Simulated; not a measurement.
The cost of calculations on C3H11BBrN

C3H11BBrN (SMILES C[BH-](Br)[NH+](C)C) has 17 atoms, and is taken here as neutral and with spin multiplicity 1. A run at the CCSD(T)/def2-SVP level (157 basis functions) finished in 14 s, on 4 threads of an AMD EPYC 9R45 (Zen 5). Every run below took under a minute.

Neighbour distances include: B–Br 2.07 Å, C–N 1.48 Å, B–N 1.65 Å, B–C 1.60 Å. Single points, run with an electronic-structure code. Each run used 4 threads of an AMD EPYC 9R45 (Zen 5).

Method   Basis                       Energy (hartree)  Correlation energy (hartree)  Wall time  Notes
MP2      def2-TZVPP (357 functions)  −2772.84512       −1.15835                      3.9 s      14 frozen orbitals
CCSD(T)  def2-SVP (157 functions)    −2772.20118       −1.04633                      14 s       14 frozen orbitals

No cost ratio is given, since the runs differ in settings.

Another geometry was used too. Neighbour distances include: B–Br 2.00 Å, C–N 1.47 Å, B–N 1.66 Å, B–C 1.61 Å. Single point, computed with an electronic-structure code. Settings: def2-SVP (157 functions); no search from other starts. r²SCAN-D4 took 0.72 s on 4 threads of an AMD EPYC 9R45 (Zen 5). Result: energy −2774.16499 hartree.

The CCSD(T)/def2-SVP run was launched with:
    dft run input.yaml --threads 4 --pin off --max-ram 7830MiB --events-out events.jsonl --progress --plain --runs-dir runs

Times are wall-clock times, each measured once on a host shared with other jobs, which makes it rough. The program was a development build of December 2026, and later builds may differ in speed. Unless noted, its times include a search for a lower state from other starts. Results belong to these settings; their convergence is not shown here.
